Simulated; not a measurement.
# MoO2: results and run times by method

MoO2 has 3 atoms, and is taken here with a charge of +1 and with spin multiplicity 2. A run at the CCSD(T)/def2-TZVPP level (118 basis functions) needed 15 s, on 4 threads of an Arm Neoverse V1, building on an earlier run. Every run below took under a minute.

Neighbour distances: Mo–O 1.64 Å. Single points, computed with an electronic-structure code. Settings: unrestricted; core potential; started from an earlier run. Each run used 4 threads of an Arm Neoverse V1.

| Method | Basis | Energy (hartree) | Correlation energy (hartree) | Wall time | Notes |
| --- | --- | --- | --- | --- | --- |
| LDA | def2-TZVP (102 functions) | −217.25002 | – | 0.55 s | no search from other starts |
| PBE-D4 | def2-TZVP (102 functions) | −218.32323 | – | 1.1 s | no search from other starts |
| r²SCAN-D4 | def2-TZVP (102 functions) | −218.39410 | – | 2.6 s | no search from other starts |
| HF | def2-TZVP (102 functions) | −217.00125 | – | 0.80 s | no search from other starts |
| LC-ωPBE | def2-TZVP (102 functions) | −218.31276 | – | 2.8 s | no search from other starts |
| PBE0-D4 | def2-TZVP (102 functions) | −218.23989 | – | 4.3 s |  |
| B2PLYP | def2-TZVP (102 functions) | −218.23587 | – | 2.3 s | 2 frozen orbitals; no search from other starts |
| MP2 | def2-TZVP (102 functions) | −217.81407 | −0.81281 | 0.70 s | 2 frozen orbitals; no search from other starts |
| RPA@PBE | def2-TZVP (102 functions) | −218.21484 | −1.30427 | 1.6 s | 2 frozen orbitals; no search from other starts |
| CCSD(T) | def2-TZVPP (118 functions) | −217.99605 | −0.98758 | 15 s | 2 frozen orbitals; no search from other starts |

No ratio to PBE-D4/def2-TZVP is drawn for the higher levels, because of different settings or a start from an earlier run. ⟨S²⟩ of the unrestricted determinant reaches 1.85, against 0.75 for a pure spin state. The T1 diagnostic reaches 0.090, so coupled cluster is less dependable here than usual.

The CCSD(T)/def2-TZVPP run was launched with `dft run in.yaml --threads 4 --pin off --events-out ev --progress --plain --max-ram 3916MiB`.

Times are wall-clock times, each measured once on a host shared with other jobs, which makes it rough. The times of the program are those of a development build of December 2026. Unless noted, its times include a search for a lower state from other starts. Results belong to these settings; their convergence is not shown here.
